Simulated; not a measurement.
The cost of calculations on MgSiH4S

MgSiH4S has 7 atoms, and is taken here as neutral and with spin multiplicity 1. A run at the CCSD(T)/def2-TZVPP level (172 basis functions) needed 10 s, on 2 threads of an AMD EPYC 9R45 (Zen 5).

Neighbour distances: Mg–S 2.30 Å, Mg–Si 2.57 Å, S–H 1.35 Å, Si–H 1.49 Å. Single points, run with an electronic-structure code. Settings: def2-TZVPP (172 functions). Each one ran with 2 threads of an AMD EPYC 9R45 (Zen 5).

Method     Energy (hartree)  Correlation energy (hartree)  HOMO–LUMO gap (eV)  Wall time  Notes
PBE-D4     −889.77296        –                             –                   0.55 s
r²SCAN-D4  −890.14061        –                             –                   1.1 s
B3LYP-D4   −890.29644        –                             –                   0.80 s
PBE0-D4    −889.85656        –                             5.94                0.85 s
ωB97M-V    −890.15345        –                             –                   2.5 s
CCSD(T)    −889.03936        −0.57590                      –                   10 s       11 frozen orbitals

On like hardware and at like settings, ωB97M-V took about 2.2 times as long as r²SCAN-D4, and CCSD(T) about 8.7 times. No ratio to r²SCAN-D4 is drawn for B3LYP-D4 or PBE0-D4, because of a very short run.

The CCSD(T) run was launched with:
    dft run in.yaml --threads 2 --pin off --events-out ev --progress --plain --max-ram 4352MiB

Times are wall-clock times, each measured once on a shared host, where other jobs can slow it. The times of the program are those of a development build of December 2026. Unless noted, its times include a search for a lower state from other starts. Results belong to these settings; their convergence is not shown here.
